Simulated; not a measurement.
# How long does r²SCAN take for Ga95SiN96?

The system is a supercell of composition Ga95SiN96. A run at the r²SCAN level (192 atoms, 1×1×1 shifted k mesh) took 26 s, on one NVIDIA GB200 GPU and 8 threads of an Arm Neoverse V2. Every run below took under a minute.

Cell: 192 atoms, edges of 12.731, 16.538 and 10.371 Å, angles of 90°, 11.37 Å³ per atom. Single point with forces, populations and analysis of states, computed with an electronic-structure code. Settings: plane waves to 500 eV with PAW; a 1×1×1 shifted k mesh; spin-polarised; symmetry off. r²SCAN took 26 s on one NVIDIA GB200 GPU and 8 threads of an Arm Neoverse V2. Result: no gap, largest force 0.119 eV/Å.

Starting cell: 192 atoms, edges of 12.731, 16.538 and 10.371 Å, angles of 90°, 11.37 Å³ per atom. Its atoms' positions may differ from those above. Relaxation of the atoms, computed with an electronic-structure code. Further output: populations. Settings: plane waves to 420 eV with PAW; a 1×1×1 shifted k mesh; spin-polarised; symmetry off. PBEsol took 26 s on one NVIDIA GB200 GPU and 8 threads of an Arm Neoverse V2. Result: no gap.

The r²SCAN run was launched with `dft run in.yaml --threads 8 --pin off --max-ram 118750MiB --runs-dir r --events-out ev --progress --plain --backend cuda --devices 0, --max-vram 170GiB`.

Times are wall-clock times, each measured once on a shared host, where other jobs can slow it. Other jobs may have used the GPU too. The times of the program are those of a development build of December 2026. With spin, its times can include a search for a lower state. The 1×1×1 mesh is coarse, and a denser one would cost more. Some runs may not have reached the lowest state. The results hold for the settings shown, and need not be converged.
